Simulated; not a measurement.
# C4H8Sn: results and run times by method

C4H8Sn (SMILES C=[CH][SnH2][CH]=C) has 13 atoms, and is taken here as neutral and with spin multiplicity 1. A run at the CCSD(T)/def2-TZVPP level (286 basis functions) finished in 8.6 min, on 4 threads of an Arm Neoverse V1. Every run below took under ten minutes.

Neighbour distances: Sn–C 2.13 Å, C–C 1.33 Å, Sn–H 1.71 Å, C–H 1.09 Å. Single points, computed with an electronic-structure code. Settings: core potential. Hardware for each run: 4 threads of an Arm Neoverse V1.

| Method | Basis | Energy (hartree) | Correlation energy (hartree) | HOMO–LUMO gap (eV) | Dipole (D) | Wall time | Notes |
| --- | --- | --- | --- | --- | --- | --- | --- |
| BLYP-D4 | def2-TZVPP (286 functions) | −371.40059 | – | 5.29 | – | 3.1 s |  |
| revPBE-D4 | def2-TZVPP (286 functions) | −371.54321 | – | 5.33 | – | 2.9 s |  |
| B97M-V | def2-TZVPP (286 functions) | −371.52436 | – | 5.79 | – | 15 s |  |
| r²SCAN-D4 | def2-TZVPP (286 functions) | −371.49602 | – | 5.73 | 0.69 | 7.0 s | also forces |
| HSE06-D4 | def2-TZVPP (286 functions) | −371.31632 | – | 6.64 | – | 4.9 s |  |
| PBE0-D4 | def2-TZVPP (286 functions) | −371.32849 | – | 7.42 | – | 4.6 s |  |
| r²SCANh-D4 | def2-TZVPP (286 functions) | −371.47804 | – | 6.51 | – | 8.0 s |  |
| B2PLYP | def2-TZVPP (286 functions) | −371.15690 | – | – | – | 9.5 s | 8 frozen orbitals |
| MP2 | def2-QZVPP (550 functions) | −370.70769 | −1.23733 | – | – | 40 s | 8 frozen orbitals |
| RPA@PBE | def2-TZVPP (286 functions) | −370.98156 | −1.57867 | – | – | 9.5 s | 8 frozen orbitals |
| CCSD(T) | def2-TZVPP (286 functions) | −370.52824 | −1.06661 | – | – | 8.6 min | 8 frozen orbitals |

At the same numerical settings on the same kind of machine, B2PLYP/def2-TZVPP took about 3.1 times as long as BLYP-D4/def2-TZVPP, RPA@PBE/def2-TZVPP about 3.1 times and CCSD(T)/def2-TZVPP about 170 times. No ratio to BLYP-D4/def2-TZVPP is drawn for r²SCAN-D4/def2-TZVPP or MP2/def2-QZVPP, since the runs differ in settings.

The CCSD(T)/def2-TZVPP run was launched with `dft run in.yaml --threads 4 --pin off --events-out ev --progress --plain --max-ram 11315MiB`.

Times are wall-clock times, each measured once on a shared host, where other jobs can slow it. The times of the program are those of a development build of December 2026. Unless noted, its times include a search for a lower state from other starts. The results hold for the settings shown, and need not be converged.
